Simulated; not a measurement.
# Timings for KPH2O4: PBE, HSE06 and more

The system is a crystal of composition KPH2O4. A run at the HSE06 level (16 atoms, 4×4×4 k mesh) finished in 1.7 min, on one NVIDIA H100 GPU and 2 threads of an AMD EPYC 7R13 (Zen 3).

Cell: 16 atoms, space group Fdd2, edges of 6.336, 6.302 and 7.466 Å, angles of 54°, 53.6° and 72.4°, 12.10 Å³ per atom. Single points with forces, stress and bands on a path, computed with an electronic-structure code. Settings: no spin polarisation. Each one ran with one NVIDIA H100 GPU and 2 threads of an AMD EPYC 7R13 (Zen 3).
- PBE (plane waves to 420 eV with PAW; 6×6×6 mesh; also fields on a grid): 21 s; gap 5.69 eV, pressure 4.1 GPa, largest force 0.660 eV/Å
- r²SCAN (plane waves to 500 eV with PAW; 6×6×6 mesh; also fields on a grid): 16 s; gap 6.28 eV, pressure 0.0 GPa, largest force 0.003 eV/Å
- HSE06 (plane waves to 420 eV with PAW; 4×4×4 mesh): 1.7 min; gap 7.42 eV, pressure 0.0 GPa, largest force 0.231 eV/Å
- PBE0 (plane waves to 420 eV with PAW; 4×4×4 mesh; also fields on a grid): 1.9 min; gap 8.19 eV, pressure −0.1 GPa, largest force 0.239 eV/Å

No ratio to PBE is drawn for r²SCAN, HSE06 or PBE0, since the runs differ in settings.

Starting cell: 16 atoms, space group Fdd2, edges of 6.474, 6.432 and 7.628 Å, angles of 54°, 53.5° and 72.5°, 12.88 Å³ per atom. Relaxation of cell and atoms, run with an electronic-structure code. Further output: fields on a grid. Settings: plane waves to 500 eV with PAW; a 4×4×4 k mesh; no spin polarisation. r²SCAN took 95 s on one NVIDIA H100 GPU and 2 threads of an AMD EPYC 7R13 (Zen 3). Result: relaxed volume 12.10 Å³/atom, gap 6.28 eV.

Times are wall-clock times, each measured once on a shared host, where other jobs can slow it. Other jobs may have used the GPU too. The times of the program are those of a development build of December 2026. Gaps are read on the k mesh, which can miss the band edges. Results belong to these settings; their convergence is not shown here.
